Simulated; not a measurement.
# How long does CCSD(T) take for C3H8Si2?

C3H8Si2 (SMILES CC1=C[SiH2][SiH2]1) has 13 atoms, and is taken here as neutral and with spin multiplicity 1. A run at the CCSD(T)/def2-TZVPP level (289 basis functions) took 3.7 min, on 4 threads of an Arm Neoverse V1. Every run below took under five minutes.

Neighbour distances include: Si–Si 2.32 Å, Si–C 1.87 to 1.89 Å, C–C 1.35 to 1.49 Å, Si–H 1.49 Å. Single points, computed with an electronic-structure code. Each one ran with 4 threads of an Arm Neoverse V1.

| Method | Basis | Energy (hartree) | Correlation energy (hartree) | HOMO–LUMO gap (eV) | Dipole (D) | Wall time | Notes |
| --- | --- | --- | --- | --- | --- | --- | --- |
| PBE-D4 | def2-TZVPP (289 functions) | −697.68445 | – | 5.01 | 1.18 | 3.5 s | also forces |
| r²SCAN-D4 | def2-TZVPP (289 functions) | −698.01492 | – | 5.45 | 1.17 | 7.0 s | also forces |
| B3LYP-D4 | def2-TZVPP (289 functions) | −698.20784 | – | 6.73 | 1.03 | 7.0 s | also forces |
| PBE0-D4 | def2-TZVPP (289 functions) | −697.75981 | – | 7.11 | – | 4.3 s |  |
| ωB97X-V | def2-TZVPP (289 functions) | −698.01642 | – | 11.61 | – | 11 s |  |
| B2PLYP | def2-TZVPP (289 functions) | −697.78328 | – | – | – | 8.0 s | 13 frozen orbitals |
| MP2 | def2-QZVPP (551 functions) | −696.95844 | −0.78252 | – | – | 36 s | 13 frozen orbitals |
| CCSD(T) | def2-TZVPP (289 functions) | −696.98098 | −0.82788 | – | – | 3.7 min | 13 frozen orbitals |

At the same numerical settings on the same kind of machine, r²SCAN-D4/def2-TZVPP took about 2.0 times as long as PBE-D4/def2-TZVPP, and B3LYP-D4/def2-TZVPP about 2.0 times. No ratio to PBE-D4/def2-TZVPP is drawn for the other higher levels, since the runs differ in settings.

The CCSD(T)/def2-TZVPP run was launched with `dft run in.yaml --threads 4 --pin off --events-out ev --progress --plain --max-ram 10444MiB`.

Each time is the wall time of a single run on a host shared with other jobs, which makes it rough. The times of the program are those of a development build of December 2026. Unless noted, its times include a search for a lower state from other starts. The results hold for the settings shown, and need not be converged.
